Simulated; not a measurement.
# Timings for Zn2I5: PBE, RPA@PBE and more

Zn2I5 has 7 atoms, and is taken here with a charge of −1 and with spin multiplicity 1. A run at the RPA@PBE/def2-SVPD level (243 basis functions) took 25 s, on 4 threads of an Arm Neoverse V1, building on an earlier run. Every run below took under a minute.

Neighbour distances: Zn–I 2.49 to 2.66 Å. Single points, run with an electronic-structure code. Settings: no search from other starts. Each run used 4 threads of an Arm Neoverse V1.
- PBE-D4 (def2-SVP, 192 functions; core potential; started from an earlier run; also forces): 4.8 s; energy −5046.59849 hartree, HOMO–LUMO gap 3.56 eV
- r²SCAN-D4 (def2-SVP, 192 functions; core potential; started from an earlier run): 8.0 s; energy −5047.77098 hartree, HOMO–LUMO gap 4.11 eV
- HF (STO-3G, 171 functions): 30 s; energy −37768.14083 hartree, HOMO–LUMO gap 6.84 eV
- PBE0-D4 (def2-SVP, 192 functions; core potential; started from an earlier run): 11 s; energy −5046.80008 hartree, HOMO–LUMO gap 5.46 eV
- MP2 (def2-SVPD, 243 functions; 38 frozen orbitals; core potential; started from an earlier run): 17 s; energy −5040.08122 hartree, correlation energy −1.23840 hartree
- RPA@PBE (def2-SVPD, 243 functions; 38 frozen orbitals; core potential; started from an earlier run): 25 s; energy −5040.47071 hartree, correlation energy −1.71857 hartree

No ratio to PBE-D4/def2-SVP is drawn for the higher levels, since the runs differ in settings. The highest filled level lies above zero in at least one run, where the extra charge is then held only by the finite basis.

The RPA@PBE/def2-SVPD run was launched with `dft run in.yaml --threads 4 --pin off --events-out ev --progress --plain --max-ram 4787MiB`.

Times are wall-clock times, each measured once on a shared host, where other jobs can slow it. The times of the program are those of a development build of December 2026. Results belong to these settings; their convergence is not shown here.
